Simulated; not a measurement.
# How long does CCSD(T) take for C3H13FOSi?

C3H13FOSi has 19 atoms, and is taken here as neutral and with spin multiplicity 1. A run at the CCSD(T)/def2-TZVPP level (379 basis functions) took 10 s, on one NVIDIA H100 GPU and 4 threads of an AMD EPYC 7R13 (Zen 3).

Neighbour distances include: Si–C 1.87 to 1.88 Å, Si–H 1.49 Å, F–H 0.93 Å, O–H 0.96 Å. No bond of normal length joins C3H10Si, H2O and HF, which come within 1.86 Å. The geometry need not be a minimum. Single points, run with an electronic-structure code.

| Method | Basis | Energy (hartree) | Correlation energy (hartree) | HOMO–LUMO gap (eV) | Wall time | Hardware | Notes |
| --- | --- | --- | --- | --- | --- | --- | --- |
| LDA | def2-TZVPP (379 functions) | −583.34467 | – | – | 2.0 s | 1 × NVIDIA H100 + 4 threads, AMD EPYC 7R13 (Zen 3) |  |
| PBE-D4 | def2-TZVPP (379 functions) | −586.38171 | – | – | 2.1 s | 1 × NVIDIA H100 + 4 threads, AMD EPYC 7R13 (Zen 3) |  |
| B97M-V | def2-TZVPP (379 functions) | −586.75046 | – | – | 2.9 s | 1 × NVIDIA H100 + 4 threads, AMD EPYC 7R13 (Zen 3) |  |
| r²SCAN-D4 | def2-TZVPP (379 functions) | −586.70016 | – | – | 2.3 s | 1 × NVIDIA H100 + 4 threads, AMD EPYC 7R13 (Zen 3) |  |
| HF | STO-3G (47 functions) | −577.23418 | – | – | 0.20 s | 4 threads, AMD EPYC 7R13 (Zen 3) |  |
| B3LYP-D4 | def2-TZVPP (379 functions) | −586.94045 | – | – | 1.9 s | 1 × NVIDIA H100 + 4 threads, AMD EPYC 7R13 (Zen 3) |  |
| PBE0-D4 | def2-TZVPP (379 functions) | −586.43903 | – | 9.20 | 2.3 s | 1 × NVIDIA H100 + 4 threads, AMD EPYC 7R13 (Zen 3) |  |
| ωB97M-V | def2-TZVPP (379 functions) | −586.71954 | – | – | 2.5 s | 1 × NVIDIA H100 + 4 threads, AMD EPYC 7R13 (Zen 3) |  |
| B2PLYP | def2-TZVPP (379 functions) | −586.53581 | – | – | 2.8 s | 1 × NVIDIA H100 + 4 threads, AMD EPYC 7R13 (Zen 3) | 10 frozen orbitals |
| MP2 | def2-QZVPP (745 functions) | −585.90307 | −1.30196 | – | 5.5 s | 1 × NVIDIA H100 + 4 threads, AMD EPYC 7R13 (Zen 3) | 10 frozen orbitals |
| RPA@PBE | def2-TZVPP (379 functions) | −586.51207 | −1.99794 | – | 3.1 s | 1 × NVIDIA H100 + 4 threads, AMD EPYC 7R13 (Zen 3) | 10 frozen orbitals |
| CCSD(T) | def2-TZVPP (379 functions) | −585.89563 | −1.31771 | – | 10 s | 1 × NVIDIA H100 + 4 threads, AMD EPYC 7R13 (Zen 3) | 10 frozen orbitals |

No ratio to PBE-D4/def2-TZVPP is drawn for the higher levels, because of different settings or a GPU on a shared host.

The CCSD(T)/def2-TZVPP run was launched with `dft run in.yaml --threads 4 --pin off --events-out ev --progress --plain --max-ram 46080MiB --backend cuda --devices 0, --max-vram 37GiB`.

Times are wall-clock times, each measured once on a host shared with other jobs, which makes it rough. Other jobs may have used the GPU too. The program was a development build of December 2026, and later builds may differ in speed. Unless noted, its times include a search for a lower state from other starts. Results belong to these settings; their convergence is not shown here.
